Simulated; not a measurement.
# Timings for CH2OSSb: r²SCAN, CCSD(T) and more

CH2OSSb (SMILES C1=[S+][SbH][O]1) has 6 atoms, and is taken here with a charge of +1 and with spin multiplicity 1. A run at the CCSD(T)/def2-TZVP level (161 basis functions) finished in 1.7 min, on 2 threads of an Intel Xeon at 2.5 GHz (Skylake/Cascade Lake). Every run below took under five minutes.

Neighbour distances include: Sb–S 2.62 Å, Sb–O 2.20 Å, C–S 1.72 Å, C–O 1.28 Å. Single points, run with an electronic-structure code. Settings: core potential. Each run used 2 threads of an Intel Xeon at 2.5 GHz (Skylake/Cascade Lake).

| Method | Basis | Energy (hartree) | Correlation energy (hartree) | HOMO–LUMO gap (eV) | Wall time | Notes |
| --- | --- | --- | --- | --- | --- | --- |
| PBE0 | def2-TZVPD (197 functions) | −752.50692 | – | 4.88 | 15 s | also forces |
| CCSD(T) | def2-TZVP (161 functions) | −751.41244 | −0.92880 | – | 1.7 min | 11 frozen orbitals |

No cost ratio is given, since the runs differ in settings.

Another geometry was used too. Neighbour distances include: Sb–S 2.53 Å, Sb–O 2.18 Å, C–S 1.68 Å, C–O 1.25 Å. Single point, computed with an electronic-structure code. Settings: def2-SVP (82 functions); no search from other starts; core potential. r²SCAN-D4 took 2.4 s on 2 threads of an Intel Xeon at 2.5 GHz (Skylake/Cascade Lake). Result: energy −752.49268 hartree, HOMO–LUMO gap 3.52 eV.

The CCSD(T)/def2-TZVP run was launched with `dft run input.yaml --threads 2 --pin off --max-ram 4350MiB --events-out events.jsonl --progress --plain --runs-dir runs`.

Each time is the wall time of a single run on a shared host, where other jobs can slow it. The times of the program are those of a development build of December 2026. Unless noted, its times include a search for a lower state from other starts. The results hold for the settings shown, and need not be converged.
